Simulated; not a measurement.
# HfBr3F at 2 levels of theory: results, times and hardware

HfBr3F (SMILES [F][Hf]([Br])([Br])[Br]) has 5 atoms, and is taken here as neutral and with spin multiplicity 3, which need not be its ground state. A run at the r²SCANh/def2-mTZVP level (163 basis functions) needed 5.7 min, on 4 threads of an Arm Neoverse V1.

Neighbour distances: Hf–Br 2.48 Å, Hf–F 1.88 Å. Single point, run with an electronic-structure code. Settings: def2-mTZVP (163 functions); unrestricted; core potential. r²SCANh took 5.7 min on 4 threads of an Arm Neoverse V1. Result: energy −7870.40785 hartree.

Another geometry was used too. Neighbour distances: Hf–Br 2.52 to 2.55 Å, Hf–F 1.83 Å. Single point, run with an electronic-structure code. Settings: def2-SVP (142 functions); unrestricted; no search from other starts; core potential. r²SCAN-D4 took 14 s on 2 threads of an Arm Neoverse V1. Result: energy −7869.42465 hartree.

The r²SCANh/def2-mTZVP run was launched with `dft run in.yaml --threads 4 --pin off --events-out ev --progress --plain --max-ram 11315MiB`.

Each time is the wall time of a single run on a shared host, where other jobs can slow it. The program was a development build of December 2026, and later builds may differ in speed. Unless noted, its times include a search for a lower state from other starts. The results hold for the settings shown, and need not be converged.
